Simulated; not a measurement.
# Timings for InP3: PBE and r²SCAN

The system is a crystal of composition InP3. A relaxation of cell and atoms at the r²SCAN level (8 atoms, 4×4×4 k mesh) needed 50 s, on 1 thread of an Arm Neoverse V2. Every run below took under a minute.

Starting cell: 8 atoms, space group Pm-3n, edges of 5.444 Å, angles of 90°, 20.17 Å³ per atom. Relaxations of cell and atoms, computed with an electronic-structure code. Settings: a 4×4×4 k mesh; no spin polarisation.

| Method | Basis | Relaxed volume (Å³/atom) | Gap (eV) | Wall time | Hardware |
| --- | --- | --- | --- | --- | --- |
| PBE | PAW, 420 eV | 18.05 | none | 12 s | 1 thread, Intel Xeon 6975P-C (Granite Rapids) |
| r²SCAN | PAW, 500 eV | 17.94 | none | 50 s | 1 thread, Arm Neoverse V2 |

No ratio is drawn from the two times, since the runs differ in hardware and settings.

The r²SCAN run was launched with `dft run input.yaml --threads 1 --pin off --max-ram 3072MiB --backend cpu --events-out ev --progress --plain --runs-dir out`.

Each time is the wall time of a single run on a host shared with other jobs, which makes it rough. The program was a development build of December 2026, and later builds may differ in speed. Results belong to these settings; their convergence is not shown here.
